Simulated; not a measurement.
# What HF and r²SCAN cost for C4H6O3

C4H6O3 (SMILES C=COC(=O)OC) has 13 atoms, and is taken here as neutral and with spin multiplicity 1. A run at the r²SCAN-D4/def2-SVP level (128 basis functions) took 1.7 s, on 4 threads of an Arm Neoverse V1. Every run below took under ten seconds.

Neighbour distances: C–O 1.20 to 1.42 Å, C–C 1.32 Å, C–H 1.07 to 1.09 Å. Single points, run with an electronic-structure code. Each run used 4 threads of an Arm Neoverse V1.

| Method | Basis | Energy (hartree) | Wall time | Notes |
| --- | --- | --- | --- | --- |
| r²SCAN-D4 | def2-SVP (128 functions) | −381.20013 | 1.7 s | no search from other starts |
| HF | STO-3G (41 functions) | −374.58928 | 0.16 s |  |

No cost ratio is given, since the runs differ in settings.

The r²SCAN-D4/def2-SVP run was launched with `dft run input.yaml --threads 4 --pin off --max-ram 8700MiB --events-out events.jsonl --progress --plain --runs-dir runs`.

Times are wall-clock times, each measured once on a shared host, where other jobs can slow it. The program was a development build of December 2026, and later builds may differ in speed. Unless noted, its times include a search for a lower state from other starts. The results hold for the settings shown, and need not be converged.
